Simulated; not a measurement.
# Timings for GaPNH5: r²SCAN, CCSD(T) and more

GaPNH5 (SMILES P[NH][GaH2]) has 8 atoms, and is taken here as neutral and with spin multiplicity 1. A run at the CCSD(T)/def2-TZVP level (146 basis functions) needed 28 s, on 2 threads of an Arm Neoverse V1. Every run below took under a minute.

Neighbour distances include: Ga–N 1.83 Å, P–N 1.73 Å, Ga–H 1.56 Å, P–H 1.43 Å. Single points, run with an electronic-structure code. Hardware for each run: 2 threads of an Arm Neoverse V1.

| Method | Basis | Energy (hartree) | Correlation energy (hartree) | HOMO–LUMO gap (eV) | Dipole (D) | Wall time | Notes |
| --- | --- | --- | --- | --- | --- | --- | --- |
| PBE0 | def2-TZVPD (179 functions) | −2323.54815 | – | 5.76 | 1.05 | 5.7 s | also forces |
| CCSD(T) | def2-TZVP (146 functions) | −2322.02698 | −0.64168 | – | – | 28 s | 15 frozen orbitals |

No ratio is drawn from the two times, since the runs differ in settings.

Another geometry was used too. Neighbour distances include: Ga–N 1.84 Å, P–N 1.71 Å, Ga–H 1.54 to 1.56 Å, P–H 1.41 Å. Single point, run with an electronic-structure code. Settings: def2-SVP (89 functions); no search from other starts. r²SCAN-D4 took 1.8 s on 2 threads of an Arm Neoverse V1. Result: energy −2323.49223 hartree.

The CCSD(T)/def2-TZVP run was launched with `dft run input.yaml --threads 2 --pin off --max-ram 4350MiB --events-out events.jsonl --progress --plain --runs-dir runs`.

Each time is the wall time of a single run on a shared host, where other jobs can slow it. The program was a development build of December 2026, and later builds may differ in speed. Unless noted, its times include a search for a lower state from other starts. The results hold for the settings shown, and need not be converged.
